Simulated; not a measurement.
# CH7AlBFOSi at 8 levels of theory: results, times and hardware

CH7AlBFOSi has 13 atoms, and is taken here as neutral and with spin multiplicity 1. A run at the CCSD(T)/def2-TZVPP level (306 basis functions) needed 4.6 s, on one NVIDIA H100 GPU and 2 threads of an AMD EPYC 7R13 (Zen 3). Every run below took under ten seconds.

Neighbour distances include: Al–O 1.96 Å, Si–C 1.86 Å, Al–C 1.97 Å, Al–B 2.16 Å. Single points, run with an electronic-structure code. Each run used one NVIDIA H100 GPU and 2 threads of an AMD EPYC 7R13 (Zen 3).

| Method | Basis | Energy (hartree) | Correlation energy (hartree) | HOMO–LUMO gap (eV) | Dipole (D) | Wall time | Notes |
| --- | --- | --- | --- | --- | --- | --- | --- |
| PBE-D4 | def2-TZVPP (306 functions) | −773.71612 | – | 3.24 | 2.48 | 3.0 s | also forces |
| r²SCAN-D4 | def2-TZVPP (306 functions) | −774.10103 | – | 3.75 | 2.53 | 3.4 s | also forces |
| B3LYP-D4 | def2-TZVPP (306 functions) | −774.34789 | – | 5.04 | 2.50 | 3.2 s | also forces |
| PBE0-D4 | def2-TZVPP (306 functions) | −773.78090 | – | 5.41 | – | 2.6 s |  |
| ωB97X-V | def2-TZVPP (306 functions) | −774.11645 | – | 9.88 | – | 3.4 s |  |
| B2PLYP | def2-TZVPP (306 functions) | −773.87027 | – | – | – | 2.7 s | 14 frozen orbitals |
| MP2 | def2-QZVPP (578 functions) | −772.96938 | −1.03633 | – | – | 4.2 s | 14 frozen orbitals |
| CCSD(T) | def2-TZVPP (306 functions) | −772.95719 | −1.05135 | – | – | 4.6 s | 14 frozen orbitals |

No ratio to PBE-D4/def2-TZVPP is drawn for the higher levels, because of different settings or a GPU on a shared host.

The CCSD(T)/def2-TZVPP run was launched with `dft run in.yaml --threads 2 --pin off --events-out ev --progress --plain --max-ram 22528MiB --backend cuda --devices 0, --max-vram 18GiB`.

Each time is the wall time of a single run on a shared host, where other jobs can slow it. Other jobs may have used the GPU too. The times of the program are those of a development build of December 2026. Unless noted, its times include a search for a lower state from other starts. The results hold for the settings shown, and need not be converged.
